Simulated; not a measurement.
# How long does r²SCAN take for Zr2Pb3C3?

The system is a crystal of composition Zr2Pb3C3. A run at the r²SCAN level (8 atoms, 6×6×8 k mesh) needed 35 s, on 1 thread of an Intel Xeon Platinum 8488C (Sapphire Rapids). Every run below took under five minutes.

Cell: 8 atoms, space group P6/mmm, edges of 7.513, 7.513 and 3.939 Å, angles of 90°, 90° and 120°, 24.07 Å³ per atom. Single points with forces and stress, run with an electronic-structure code. Settings: a 6×6×8 k mesh; no spin polarisation. Each run used 1 thread of an Intel Xeon Platinum 8488C (Sapphire Rapids).

| Method | Basis | Gap (eV) | Pressure (GPa) | Largest force (eV/Å) | Wall time | Notes |
| --- | --- | --- | --- | --- | --- | --- |
| PBE | PAW, 420 eV | none | 0.0 | 0.003 | 2.2 min | also bands on a path, DOS, Bader charges, populations and fields on a grid |
| r²SCAN | PAW, 500 eV | none | −1.5 | 0.040 | 35 s |  |

No cost ratio is given, since the runs differ in settings.

The r²SCAN run was launched with `dft run input.yaml --threads 1 --pin off --max-ram 2560MiB --backend cpu --events-out ev --progress --plain --runs-dir out`.

Each time is the wall time of a single run on a host shared with other jobs, which makes it rough. The program was a development build of December 2026, and later builds may differ in speed. Results belong to these settings; their convergence is not shown here.
